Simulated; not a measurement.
# The cost of calculations on Cu3Cl6

Cu3Cl6 has 9 atoms, and is taken here with a charge of +1 and with spin multiplicity 1. A run at the RPA@PBE/def2-SVP level (201 basis functions) took 41 s, on 4 threads of an Intel Xeon at 2.7 GHz, building on an earlier run. Every run below took under five minutes.

Neighbour distances: Cu–Cu 2.60 to 2.67 Å, Cu–Cl 2.22 to 2.36 Å, Cl–Cl 2.05 Å. Single points, computed with an electronic-structure code. Settings: no search from other starts. Each one ran with 4 threads of an Intel Xeon at 2.7 GHz.

| Method | Basis | Energy (hartree) | Correlation energy (hartree) | HOMO–LUMO gap (eV) | Wall time | Notes |
| --- | --- | --- | --- | --- | --- | --- |
| PBE-D4 | def2-SVP (201 functions) | −7679.29157 | – | 0.27 | 5.5 s | started from an earlier run |
| r²SCAN-D4 | def2-TZVP (357 functions) | −7682.60809 | – | 0.35 | 21 s | started from an earlier run |
| HF | STO-3G (108 functions) | −7588.32620 | – | 4.58 | 7.5 s |  |
| PBE0-D4 | def2-SVP (201 functions) | −7679.47881 | – | 1.60 | 9.5 s | started from an earlier run |
| MP2 | def2-SVP (201 functions) | −7673.93305 | −1.92702 | – | 67 s | 57 frozen orbitals; started from an earlier run |
| RPA@PBE | def2-SVP (201 functions) | −7674.51201 | −2.65090 | – | 41 s | 57 frozen orbitals; started from an earlier run |

No ratio to PBE-D4/def2-SVP is drawn for the higher levels, because of different settings or a start from an earlier run.

The RPA@PBE/def2-SVP run was launched with `dft run in.yaml --threads 4 --pin off --events-out ev --progress --plain --max-ram 4787MiB`.

Each time is the wall time of a single run on a host shared with other jobs, which makes it rough. The program was a development build of December 2026, and later builds may differ in speed. The results hold for the settings shown, and need not be converged.
